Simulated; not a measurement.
# GeSbH2O2 at 4 levels of theory: results, times and hardware

GeSbH2O2 (SMILES [OH][SbH][O+]=[Ge]) has 6 atoms, and is taken here with a charge of +1 and with spin multiplicity 1. A run at the CCSD(T)/def2-SVP level (96 basis functions) took 19 s, on 1 thread of an Arm Neoverse V2.

Neighbour distances: Sb–O 1.96 to 2.14 Å, Ge–O 1.67 Å, Sb–H 1.71 Å, O–H 0.97 Å. Single points, computed with an electronic-structure code. Settings: core potential. Each run used 1 thread of an Arm Neoverse V2.

| Method | Basis | Energy (hartree) | Correlation energy (hartree) | HOMO–LUMO gap (eV) | Wall time | Notes |
| --- | --- | --- | --- | --- | --- | --- |
| PBE0 | def2-TZVPD (208 functions) | −2468.34311 | – | 4.73 | 15 s | also forces |
| MP2 | def2-TZVPP (188 functions) | −2466.42213 | −1.02954 | – | 9.3 s | 15 frozen orbitals |
| CCSD(T) | def2-SVP (96 functions) | −2465.63892 | −0.72279 | – | 19 s | 15 frozen orbitals |

No ratio to PBE0/def2-TZVPD is drawn for MP2/def2-TZVPP or CCSD(T)/def2-SVP, since the runs differ in settings.

Another geometry was used too. Neighbour distances: Sb–O 1.89 to 2.28 Å, Ge–O 1.60 Å, Sb–H 1.70 Å, O–H 0.97 Å. Single point, computed with an electronic-structure code. Settings: def2-SVP (96 functions); no search from other starts; core potential. r²SCAN-D4 took 3.3 s on 1 thread of an Arm Neoverse V2. Result: energy −2468.29798 hartree.

The CCSD(T)/def2-SVP run was launched with `dft run input.yaml --threads 1 --pin off --max-ram 2610MiB --events-out events.jsonl --progress --plain --runs-dir runs`.

Times are wall-clock times, each measured once on a host shared with other jobs, which makes it rough. The times of the program are those of a development build of December 2026. Unless noted, its times include a search for a lower state from other starts. The results hold for the settings shown, and need not be converged.
